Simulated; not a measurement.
# CH6InNO: results and run times by method

CH6InNO (SMILES C[NH][InH][OH]) has 10 atoms, and is taken here as neutral and with spin multiplicity 1. A run at the CCSD(T)/def2-TZVPP level (227 basis functions) finished in 4.0 min, on 4 threads of an Arm Neoverse N1. Every run below took under five minutes.

Neighbour distances include: In–O 1.99 Å, In–N 2.00 Å, C–N 1.44 Å, In–H 1.69 Å. Single points, run with an electronic-structure code. Settings: core potential. Hardware for each run: 4 threads of an Arm Neoverse N1.

| Method | Basis | Energy (hartree) | Correlation energy (hartree) | HOMO–LUMO gap (eV) | Dipole (D) | Wall time | Notes |
| --- | --- | --- | --- | --- | --- | --- | --- |
| PBE-D4 | def2-TZVPP (227 functions) | −361.70535 | – | 3.72 | 2.29 | 3.7 s | also forces |
| r²SCAN-D4 | def2-TZVPP (227 functions) | −361.88130 | – | 4.28 | 2.31 | 6.5 s | also forces |
| B3LYP-D4 | def2-TZVPP (227 functions) | −361.98673 | – | 5.29 | 2.34 | 6.5 s | also forces |
| PBE0-D4 | def2-TZVPP (227 functions) | −361.71092 | – | 5.77 | – | 4.3 s |  |
| ωB97X-V | def2-TZVPP (227 functions) | −361.82757 | – | 9.85 | – | 12 s |  |
| B2PLYP | def2-TZVPP (227 functions) | −361.55825 | – | – | – | 8.5 s | 7 frozen orbitals |
| MP2 | def2-QZVPP (433 functions) | −361.13086 | −1.16723 | – | – | 29 s | 7 frozen orbitals |
| CCSD(T) | def2-TZVPP (227 functions) | −360.93531 | −0.98221 | – | – | 4.0 min | 7 frozen orbitals |

On like hardware and at like settings, r²SCAN-D4/def2-TZVPP took about 1.8 times as long as PBE-D4/def2-TZVPP, and B3LYP-D4/def2-TZVPP about 1.8 times. No ratio to PBE-D4/def2-TZVPP is drawn for the other higher levels, since the runs differ in settings.

The CCSD(T)/def2-TZVPP run was launched with `dft run in.yaml --threads 4 --pin off --events-out ev --progress --plain --max-ram 10444MiB`.

Each time is the wall time of a single run on a shared host, where other jobs can slow it. The program was a development build of December 2026, and later builds may differ in speed. Unless noted, its times include a search for a lower state from other starts. Results belong to these settings; their convergence is not shown here.
